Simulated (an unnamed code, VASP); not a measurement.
# How long does HSE06 take for SnGeO4?

The system is a crystal of composition SnGeO4. A run at the HSE06 level (6 atoms, 4×4×6 k mesh) finished in 38 s in the unnamed code, on one NVIDIA H100 GPU and 2 threads of an AMD EPYC 7R13 (Zen 3).

Cell: 6 atoms, space group Cmmm, edges of 4.587, 4.587 and 3.043 Å, angles of 90°, 90° and 91°, 10.67 Å³ per atom. Single points with forces, stress and bands on a path, computed with the unnamed code. Settings: no spin polarisation.
- PBE (plane waves to 420 eV with PAW; 6×6×8 mesh; also fields on a grid): 6.2 s on 2 threads of an AMD EPYC 7R13 (Zen 3); gap 1.16 eV, pressure 9.2 GPa, largest force 0.072 eV/Å
- r²SCAN (plane waves to 500 eV with PAW; 6×6×8 mesh): 8.1 s on 2 threads of an AMD EPYC 7R13 (Zen 3); gap 1.83 eV, pressure 0.0 GPa, largest force 0.000 eV/Å
- HSE06 (plane waves to 420 eV with PAW; 4×4×6 mesh): 38 s on one NVIDIA H100 GPU and 2 threads of an AMD EPYC 7R13 (Zen 3); gap 2.97 eV, pressure −1.4 GPa, largest force 0.100 eV/Å
- PBE0 (plane waves to 420 eV with PAW; 4×4×6 mesh): 54 s on one NVIDIA H100 GPU and 2 threads of an AMD EPYC 7R13 (Zen 3); gap 3.69 eV, pressure −1.5 GPa, largest force 0.100 eV/Å

No ratio to PBE is drawn for r²SCAN, HSE06 or PBE0, since the runs differ in hardware or settings.

Starting cell: 6 atoms, space group Cmmm, edges of 4.656, 4.656 and 3.082 Å, angles of 90°, 90° and 91°, 11.13 Å³ per atom. Relaxations of cell and atoms, run with VASP 6.6.1. Settings: a 6×6×8 k mesh; no spin polarisation. Each run used 1 MPI rank on an AMD EPYC (Zen 5).
- PBEsol (plane waves to 600 eV with PAW (Ge_d, O, Sn_d)): relaxed volume 10.78 Å³/atom, gap 0.94 eV
- r²SCAN (plane waves to 660 eV with PAW (Ge_d, O, Sn_d)): relaxed volume 10.71 Å³/atom, gap 1.78 eV

Each step of the r²SCAN (VASP) run was launched with `mpirun -np 1 vasp_std > vasp.out`.

Each time is the wall time of a single run on a shared host, where other jobs can slow it. Other jobs may have used the GPU too. The times of the unnamed code are those of a development build of December 2026. Gaps are read on the k mesh, which can miss the band edges. Results belong to these settings; their convergence is not shown here.
